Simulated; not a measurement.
How long does r²SCAN take for WCo3?

The system is a crystal of composition WCo3. A relaxation of cell and atoms at the r²SCAN level (8 atoms, 6×6×4 k mesh) finished in 2.8 min, on 4 threads of an AMD EPYC 7R43 (Zen 3).

Starting cell: 8 atoms, space group P6_3/mmc, edges of 5.120, 5.120 and 4.120 Å, angles of 90°, 90° and 120°, 11.69 Å³ per atom. Relaxations of cell and atoms, run with an electronic-structure code. Further output: populations. Settings: spin-polarised.

Method  Basis        k mesh    Relaxed volume (Å³/atom)  Gap (eV)  Net moment (μB)  Wall time  Hardware                                                 Notes
PBE     PAW, 420 eV  6×6×6     11.56                     none      1.88             3.6 min    2 threads, Intel Xeon at 2.5 GHz (Skylake/Cascade Lake)
PBEsol  PAW, 420 eV  6×6×6     11.15                     none      1.65             68 s       2 threads, Intel Xeon 6975P-C (Granite Rapids)
r²SCAN  PAW, 500 eV  6×6×4     11.36                     none      3.42             2.8 min    4 threads, AMD EPYC 7R43 (Zen 3)
r²SCAN  PAW, 500 eV  12×12×10  11.36                     none      3.47             25 min     2 threads, AMD EPYC 7R43 (Zen 3)                         also fields on a grid

No ratio to PBE is drawn for r²SCAN (6×6×4 mesh) or r²SCAN (12×12×10 mesh), since the runs differ in hardware and settings.

The r²SCAN (6×6×4 mesh) run was launched with:
    dft run input.yaml --threads 4 --pin off --max-ram 10240MiB --backend cpu --events-out ev --progress --plain --runs-dir out

Times are wall-clock times, each measured once on a shared host, where other jobs can slow it. The times of the program are those of a development build of December 2026. With spin, its times can include a search for a lower state. Some runs may not have reached the lowest state. The results hold for the settings shown, and need not be converged.
